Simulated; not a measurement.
# The cost of calculations on C2H8InS

C2H8InS (SMILES [CH3][In]([CH3])[SH2+]) has 12 atoms, and is taken here with a charge of +1 and with spin multiplicity 3, which need not be its ground state. A run at the PBE0/def2-TZVPD level (248 basis functions) took 66 s, on 2 threads of an Intel Xeon Platinum 8259CL (Cascade Lake). Every run below took under five minutes.

Neighbour distances: In–S 2.82 Å, In–C 2.12 Å, S–H 1.35 Å, C–H 1.10 Å. Single point, run with an electronic-structure code. Settings: def2-TZVPD (248 functions); unrestricted; core potential. PBE0 took 66 s on 2 threads of an Intel Xeon Platinum 8259CL (Cascade Lake). Result: energy −668.73849 hartree.

Another geometry was used too. Neighbour distances: In–S 2.86 Å, In–C 2.27 Å, S–H 1.33 Å, C–H 1.09 Å. Single point, computed with an electronic-structure code. Settings: def2-SVP (112 functions); unrestricted; no search from other starts; core potential. r²SCAN-D4 took 4.5 s on 2 threads of an Intel Xeon Platinum 8259CL (Cascade Lake). Result: energy −668.76910 hartree.

The PBE0/def2-TZVPD run was launched with `dft run input.yaml --threads 2 --pin off --max-ram 4350MiB --events-out events.jsonl --progress --plain --runs-dir runs`.

Times are wall-clock times, each measured once on a shared host, where other jobs can slow it. The times of the program are those of a development build of December 2026. Unless noted, its times include a search for a lower state from other starts. Results belong to these settings; their convergence is not shown here.
